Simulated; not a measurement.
ScPb26S27 at 2 levels of theory: results, times and hardware

The system is a supercell of composition ScPb26S27 with a charge of +1 per cell. A run at the r²SCAN level (54 atoms, 2×2×2 k mesh) needed 1.9 min, on 4 threads of an Intel Xeon Platinum 8259CL (Cascade Lake). Every run below took under five minutes.

Starting cell: 54 atoms, edges of 12.583 Å, angles of 60°, 26.09 Å³ per atom. Relaxation of the atoms, computed with an electronic-structure code. Further output: populations and field gradients. Settings: plane waves to 420 eV with PAW; a 2×2×2 k mesh; no spin polarisation. PBE took 2.2 min on 4 threads of an Intel Xeon Platinum 8259CL (Cascade Lake). Result: gap 0.59 eV.

Cell: 54 atoms, edges of 12.583 Å, angles of 60°, 26.09 Å³ per atom. Its atoms' positions may differ from those above. Single point with forces, stress, populations and field gradients, computed with an electronic-structure code. Settings: plane waves to 500 eV with PAW; a 2×2×2 k mesh; no spin polarisation. r²SCAN took 1.9 min on 4 threads of an Intel Xeon Platinum 8259CL (Cascade Lake). Result: gap 0.84 eV, largest force 0.022 eV/Å.

The r²SCAN run was launched with:
    dft run input.yaml --threads 4 --pin off --max-ram 8192MiB --backend cpu --events-out ev --progress --plain --runs-dir out

Each time is the wall time of a single run on a shared host, where other jobs can slow it. The times of the program are those of a development build of December 2026. Gaps lie between the cell's highest filled and lowest empty level on the k mesh. Results belong to these settings; their convergence is not shown here.
